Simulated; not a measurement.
Si49C47: results and run times by method

The system is a supercell of composition Si49C47 with a charge of +1 per cell. A run at the HSE06 level (96 atoms, 1×1×1 shifted k mesh) needed 44 s, on one NVIDIA H100 GPU and 4 threads of an AMD EPYC 7R13 (Zen 3), building on an earlier run.

Cell: 96 atoms, edges of 10.718, 10.718 and 10.129 Å, angles of 90°, 90° and 120°, 10.50 Å³ per atom. Single points with forces, run with an electronic-structure code. Settings: spin-polarised; total moment held. Each run used one NVIDIA H100 GPU and 4 threads of an AMD EPYC 7R13 (Zen 3).

Method  Basis        k mesh         Gap (eV)  Largest force (eV/Å)  Net moment (μB)  Wall time  Notes
PBE     PAW, 420 eV  2×2×2 shifted  0.04      0.203                 1.00             18 s       started from an earlier run; also populations, field gradients and analysis of states
r²SCAN  PAW, 500 eV  1×1×1 shifted  0.39      0.113                 1.00             9.7 s
HSE06   PAW, 420 eV  1×1×1 shifted  –         0.305                 –                44 s       started from an earlier run; also populations, field gradients and analysis of states

No ratio to PBE is drawn for r²SCAN or HSE06, since the runs differ in settings. At one k point in this cell, the results of HSE06 may be off.

Times are wall-clock times, each measured once on a host shared with other jobs, which makes it rough. Other jobs may have used the GPU too. The times of the program are those of a development build of December 2026. With spin, its times can include a search for a lower state. Gaps lie between the cell's highest filled and lowest empty level on the k mesh. The results hold for the settings shown, and need not be converged.
